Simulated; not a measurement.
# Timings for Ir3O8: PBE, r²SCAN and more

The system is a supercell of composition Ir3O8. A run at the r²SCAN level (11 atoms, 4×4×4 k mesh) finished in 5.5 s, on 4 threads of an Intel Xeon 6975P-C (Granite Rapids). Every run below took under a minute.

Cell: 11 atoms, edges of 5.534, 5.534 and 6.404 Å, angles of 54.6°, 54.6° and 70.7°, 11.86 Å³ per atom. Single points with forces, run with an electronic-structure code. Settings: no spin polarisation. Hardware for each run: 4 threads of an Intel Xeon 6975P-C (Granite Rapids).
- LDA (plane waves to 420 eV with PAW (an earlier set); 4×4×4 mesh): 2.8 s; no gap, largest force 0.737 eV/Å
- PBE (plane waves to 420 eV with PAW (an earlier set); 7×7×7 mesh): 14 s; no gap, largest force 0.044 eV/Å
- r²SCAN (plane waves to 500 eV with PAW (an earlier set); 4×4×4 mesh): 5.5 s; no gap, largest force 0.360 eV/Å

No ratio to PBE is drawn for r²SCAN, since the runs differ in settings.

The r²SCAN run was launched with `dft run input.yaml --threads 4 --pin off --max-ram 9420MiB --backend cpu --events-out ev --progress --plain --runs-dir out`.

Each time is the wall time of a single run on a host shared with other jobs, which makes it rough. The program was a development build of December 2026, and later builds may differ in speed. Results belong to these settings; their convergence is not shown here.
